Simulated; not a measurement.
# How long does r²SCAN take for Ru8In6Al8As6?

The system is an interface cell of composition Ru8In6Al8As6. A relaxation of the atoms at the r²SCAN+rVV10 level (28 atoms, 7×5×1 k mesh) finished in 2.0 min, on one NVIDIA H100 GPU and 2 threads of an AMD EPYC 7R13 (Zen 3). Every run below took under ten minutes.

Starting cell: 28 atoms, edges of 4.300, 6.082 and 31.467 Å, angles of 90°. Relaxation of the atoms, computed with an electronic-structure code. Settings: plane waves to 500 eV with PAW (an earlier set); a 7×5×1 k mesh; no spin polarisation. r²SCAN+rVV10 took 2.0 min on one NVIDIA H100 GPU and 2 threads of an AMD EPYC 7R13 (Zen 3). Result: no gap.

Another structure of this composition, at the start: 28 atoms, edges of 4.305, 6.087 and 31.477 Å, angles of 90°. Relaxation of the atoms, computed with an electronic-structure code. Further output: fields on a grid. Settings: plane waves to 420 eV with PAW (an earlier set); an 8×6×1 k mesh; no spin polarisation. PBEsol took 5.0 min on 6 threads of an Intel Xeon Platinum 8259CL (Cascade Lake). Result: no gap.

Each time is the wall time of a single run on a shared host, where other jobs can slow it. Other jobs may have used the GPU too. The program was a development build of December 2026, and later builds may differ in speed. Results belong to these settings; their convergence is not shown here.
